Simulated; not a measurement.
# What PBE and HSE06 cost for ZnGa47N48

The system is a supercell of composition ZnGa47N48. A run at the HSE06 level (96 atoms, 1×1×1 shifted k mesh) took 1.7 min, on one NVIDIA H100 GPU and 4 threads of an AMD EPYC 7R13 (Zen 3), building on an earlier run. Every run below took under five minutes.

Cell: 96 atoms, edges of 11.150, 11.150 and 10.487 Å, angles of 90°, 90° and 120°, 11.76 Å³ per atom. Single points with forces, computed with an electronic-structure code. Settings: spin-polarised; total moment held. Hardware for each run: one NVIDIA H100 GPU and 4 threads of an AMD EPYC 7R13 (Zen 3).
- PBE (plane waves to 420 eV with PAW (an earlier set); 2×2×2 shifted mesh; started from an earlier run; also populations, field gradients and analysis of states): 35 s; gap 0.03 eV, largest force 0.203 eV/Å, net moment 1.00 μB
- r²SCAN (plane waves to 500 eV with PAW (an earlier set); 1×1×1 shifted mesh): 5.2 s; gap 0.17 eV, largest force 0.084 eV/Å, net moment 1.00 μB
- HSE06 (plane waves to 420 eV with PAW (an earlier set); 1×1×1 shifted mesh; started from an earlier run; also populations, field gradients and analysis of states): 1.7 min; gap 0.54 eV, largest force 0.275 eV/Å, net moment 1.00 μB

No ratio to PBE is drawn for r²SCAN or HSE06, since the runs differ in settings. At one k point in this cell, the results of HSE06 may be off.

Another structure of this composition, at the start: 96 atoms, edges of 9.548, 11.025 and 10.371 Å, angles of 90°, 11.37 Å³ per atom. Relaxation of the atoms, run with an electronic-structure code. Further output: populations and analysis of states. Settings: plane waves to 420 eV with PAW; a 1×1×1 shifted k mesh; spin-polarised; symmetry off. HSE06 took 4.0 min on one NVIDIA GB300 GPU and 8 threads of an Arm Neoverse V2. Result: gap 0.73 eV, net moment 1.00 μB.

At one k point in this cell, the results of HSE06 may be off.

The HSE06 (relaxation) run was launched with `dft run in.yaml --threads 8 --pin off --max-ram 118750MiB --runs-dir r --events-out ev --progress --plain --backend cuda --devices 0,`.

Each time is the wall time of a single run on a host shared with other jobs, which makes it rough. Other jobs may have used the GPU too. The times of the program are those of a development build of December 2026. With spin, its times can include a search for a lower state. Gaps lie between the cell's highest filled and lowest empty level on the k mesh. The results hold for the settings shown, and need not be converged.
